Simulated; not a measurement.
What SVWN5 and r²SCAN50 cost for C3H5AlO

C3H5AlO (SMILES O=CC=[CH][AlH2]) has 10 atoms, and is taken here as neutral and with spin multiplicity 3, which need not be its ground state. A run at the r²SCAN50-D4/ANO-RCC-VTZP level (224 basis functions) needed 84 s, on 2 threads of an AMD EPYC 7B13 (Zen 3). Every run below took under five minutes.

Neighbour distances include: Al–C 1.95 Å, C–O 1.20 Å, C–C 1.34 to 1.49 Å, Al–H 1.58 to 1.59 Å. Single points with forces, run with an electronic-structure code. Each one ran with 2 threads of an AMD EPYC 7B13 (Zen 3).

Method       Basis                         Energy (hartree)  Dipole (D)  Wall time  Notes
SVWN5        6-31G* (84 functions)         −432.12515        1.89        5.5 s      unrestricted
r²SCAN50-D4  ANO-RCC-VTZP (224 functions)  −435.25445        2.16        84 s       restricted open-shell

No ratio is drawn from the two times, since the runs differ in settings.

The r²SCAN50-D4/ANO-RCC-VTZP run was launched with:
    dft run in.yaml --threads 2 --pin off --events-out ev --progress --plain --max-ram 4352MiB

Each time is the wall time of a single run on a host shared with other jobs, which makes it rough. The times of the program are those of a development build of December 2026. Unless noted, its times include a search for a lower state from other starts. Results belong to these settings; their convergence is not shown here.
